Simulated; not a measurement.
Timings for Al31BiN32: r²SCAN and HSE06

The system is a supercell of composition Al31BiN32 with a charge of +2 per cell. A run at the HSE06 level (64 atoms, 1×1×1 shifted k mesh) took 1.7 min, on 7 threads of an Arm Neoverse V2.

Cell: 64 atoms, edges of 8.755 Å, angles of 90°, 10.49 Å³ per atom. Single points with forces, populations and analysis of states, computed with an electronic-structure code. Settings: a 1×1×1 shifted k mesh; no spin polarisation; symmetry off. Each one ran with 7 threads of an Arm Neoverse V2.

Method  Basis        Gap (eV)  Largest force (eV/Å)  Wall time
r²SCAN  PAW, 500 eV  2.67      0.084                 20 s
HSE06   PAW, 420 eV  3.63      0.434                 1.7 min

No cost ratio is given, since the runs differ in settings.

The HSE06 run was launched with:
    dft run in.yaml --threads 7 --pin off --max-ram 13300MiB --runs-dir r --events-out ev --progress --plain

Times are wall-clock times, each measured once on a shared host, where other jobs can slow it. The program was a development build of December 2026, and later builds may differ in speed. Gaps lie between the cell's highest filled and lowest empty level on the k mesh. The 1×1×1 mesh is coarse, and a denser one would cost more. Results belong to these settings; their convergence is not shown here.
